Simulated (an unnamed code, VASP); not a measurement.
Timings for SrCdI4: r²SCAN

The system is a crystal of composition SrCdI4. A relaxation of cell and atoms at the r²SCAN+rVV10 level (6 atoms, 4×4×2 k mesh) needed 44 min in VASP, with 1 MPI rank on an AMD EPYC (Zen 5).

Starting cell: 6 atoms, space group P4/mmm, edges of 5.473, 5.473 and 9.759 Å, angles of 90°, 48.73 Å³ per atom. Relaxation of cell and atoms, computed with VASP 6.6.1. Settings: plane waves to 550 eV with PAW (Cd, I, Sr_sv); a 4×4×2 k mesh; no spin polarisation. r²SCAN+rVV10 took 44 min with 1 MPI rank on an AMD EPYC (Zen 5). Result: relaxed volume 50.13 Å³/atom, gap 0.06 eV.

The time of r²SCAN+rVV10 includes a first relaxation with PBE, which took 9.0 min.

Starting cell: 12 atoms, space group P1, edges of 5.477, 10.956 and 7.706 Å, angles of 90°, 88.4° and 89.9°, 38.52 Å³ per atom. Relaxation of cell and atoms, run with the unnamed code. Settings: plane waves to 420 eV with PAW; a 4×2×2 k mesh; no spin polarisation; PBEsol. Result: relaxed volume 38.81 Å³/atom, gap 2.06 eV.

Each step of the r²SCAN+rVV10 run was launched with:
    mpirun -np 1 vasp_std > vasp.out

Each time is the wall time of a single run on a host shared with other jobs, which makes it rough. Gaps are read on the k mesh, which can miss the band edges. Results belong to these settings; their convergence is not shown here.
